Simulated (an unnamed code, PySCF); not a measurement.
C3H7BF2O2 at 3 levels of theory: results, times and hardware

C3H7BF2O2 (SMILES COBOCC(F)F) has 15 atoms, and is taken here as neutral and with spin multiplicity 1. A TDDFT calculation at the PBE0/def2-SVPD level (228 basis functions) needed 41 s in PySCF, on 1 thread of an Intel Xeon Platinum 8488C (Sapphire Rapids).

Neighbour distances include: C–F 1.35 to 1.36 Å, C–O 1.40 Å, B–O 1.34 to 1.35 Å, C–C 1.53 Å. TDDFT calculations with polarisability, computed with PySCF 2.14.0 (with in-house routines). Settings: density fitting. Each run used 1 thread of an Intel Xeon Platinum 8488C (Sapphire Rapids).

Method  Basis                      Lowest singlet excitation (eV)  HOMO–LUMO gap (eV)  Wall time  Notes
KT2     pcseg-1 (147 functions)    7.46                            6.97                12 s       1 singlet; continuum solvent, benzene
PBE0    def2-SVPD (228 functions)  7.97                            9.12                41 s       6 singlets and 2 triplets; also fields on a grid

No cost ratio is given, since the runs differ in settings.

Another geometry was used too. Neighbour distances include: C–F 1.35 to 1.36 Å, C–O 1.40 to 1.41 Å, B–O 1.34 to 1.35 Å, C–C 1.53 Å. Single point, computed with the unnamed code. Settings: def2-SVP (147 functions); no search from other starts. r²SCAN-D4 result: energy −492.97095 hartree.

The r²SCAN-D4/def2-SVP run was launched with:
    dft run input.yaml --threads 4 --pin off --max-ram 7830MiB --events-out events.jsonl --progress --plain --runs-dir runs

Times are wall-clock times, each measured once on a host shared with other jobs, which makes it rough. The results hold for the settings shown, and need not be converged.
